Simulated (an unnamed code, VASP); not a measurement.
# Timings for CsKICl: PBE, G₀W₀@PBE and more

The system is a crystal of composition CsKICl. A run at the G₀W₀@PBE level (4 atoms, 4×4×2 k mesh) finished in 6.4 min in the unnamed code, on 2 threads of an Arm Neoverse V2.

Cell: 4 atoms, space group P4/mmm, edges of 4.947, 4.947 and 7.435 Å, angles of 90°, 45.49 Å³ per atom. Single points, run with the unnamed code. Settings: no spin polarisation.

| Method | Basis | k mesh | Gap (eV) | Pressure (GPa) | Wall time | Hardware | Notes |
| --- | --- | --- | --- | --- | --- | --- | --- |
| PBE | PAW, 420 eV | 6×6×4 | 4.14 | 0.4 | 8.4 s | 2 threads, Arm Neoverse V2 | also forces, stress, bands on a path and fields on a grid |
| r²SCAN | PAW, 500 eV | 4×4×4 | 4.71 | 0.0 | 5.7 s | 2 threads, Arm Neoverse V2 | also forces and stress |
| HF | PAW, 420 eV | 4×4×2 | 10.99 | 1.8 | 1.7 min | 2 threads, Arm Neoverse V2 | also forces, stress and bands on a path |
| HSE06 | PAW, 420 eV | 4×4×2 | 5.16 | 0.2 | 81 s | 2 threads, Arm Neoverse V2 | also forces, stress and bands on a path |
| PBE0 | PAW, 420 eV | 4×4×2 | 5.87 | 0.2 | 81 s | 2 threads, Arm Neoverse V2 | also forces, stress and bands on a path |
| G₀W₀@PBE | PAW, 420 eV | 4×4×2 | 6.42 | – | 6.4 min | 2 threads, Arm Neoverse V2 | 543 empty bands; screening to 120 eV; contour deformation |
| G₀W₀@r²SCAN | PAW, 500 eV | 4×4×2 | 6.77 | – | 15 min | 2 threads, Arm Neoverse V1 | 684 empty bands; screening to 140 eV; contour deformation |

On like hardware and at like settings, PBE0 took about 0.79 times as long as HF. A ratio under one can come from fewer iterations or a quieter host. No ratio to HF is drawn for G₀W₀@PBE or G₀W₀@r²SCAN, since the runs differ in hardware or settings. The 6.42 eV of G₀W₀@PBE is a quasiparticle gap; its starting point has 4.14 eV.

The cell is the same as above. Single points, computed with VASP 6.6.1. Settings: a 4×4×2 k mesh; no spin polarisation.

| Method | Basis | Gap (eV) | Pressure (GPa) | Hardware | Notes |
| --- | --- | --- | --- | --- | --- |
| LDA | PAW (Cl, Cs_sv, I, K_sv), 500 eV | 3.76 | −1.4 | 1 MPI rank, Intel Xeon | also forces and stress |
| r²SCAN | PAW (Cl, Cs_sv, I, K_sv), 550 eV | 4.70 | 0.1 | 1 MPI rank, Intel Xeon | also forces and stress |
| HSE06 | PAW (Cl, Cs_sv, I, K_sv), 400 eV | 5.15 | 0.2 | 1 MPI rank, Intel Xeon | also forces, stress and fields on a grid |
| G₀W₀@r²SCAN | PAW (Cl_GW, Cs_sv_GW, I_GW, K_sv_GW), 500 eV | 6.58 | – | 1 MPI rank, AMD EPYC (Zen 3) | 311 bands; screening to 80 eV; PRECFOCK = Fast |

The 6.58 eV of G₀W₀@r²SCAN is a quasiparticle gap; its starting point has 4.71 eV.

The starting cell is the same as above. Relaxation of cell and atoms, computed with the unnamed code. Further output: fields on a grid. Settings: plane waves to 420 eV with PAW; a 4×4×2 k mesh; no spin polarisation. HSE06 took 2.5 min on 2 threads of an Arm Neoverse V2. Result: relaxed volume 46.38 Å³/atom, gap 5.13 eV.

Starting cell: 4 atoms, space group P4/mmm, edges of 4.991, 4.991 and 7.509 Å, angles of 90°, 46.77 Å³ per atom. Relaxations of cell and atoms, computed with the unnamed code. Settings: a 6×6×4 k mesh; no spin polarisation. Each run used 2 threads of an Arm Neoverse V2.

| Method | Basis | Relaxed volume (Å³/atom) | Gap (eV) | Wall time | Notes |
| --- | --- | --- | --- | --- | --- |
| PBEsol | PAW, 420 eV | 43.63 | 4.09 | 15 s |  |
| r²SCAN | PAW, 500 eV | 45.49 | 4.71 | 33 s | also fields on a grid |

No cost ratio is given, since the runs differ in settings.

The G₀W₀@PBE run was launched with `dft run input.yaml --threads 2 --pin off --max-ram 2211MiB --backend cpu --events-out ev --progress --plain --runs-dir out`.

Each time is the wall time of a single run on a shared host, where other jobs can slow it. The unnamed code was a development build of December 2026, and later builds may differ in speed. Gaps are read on the k mesh, which can miss the band edges. Results belong to these settings; their convergence is not shown here.
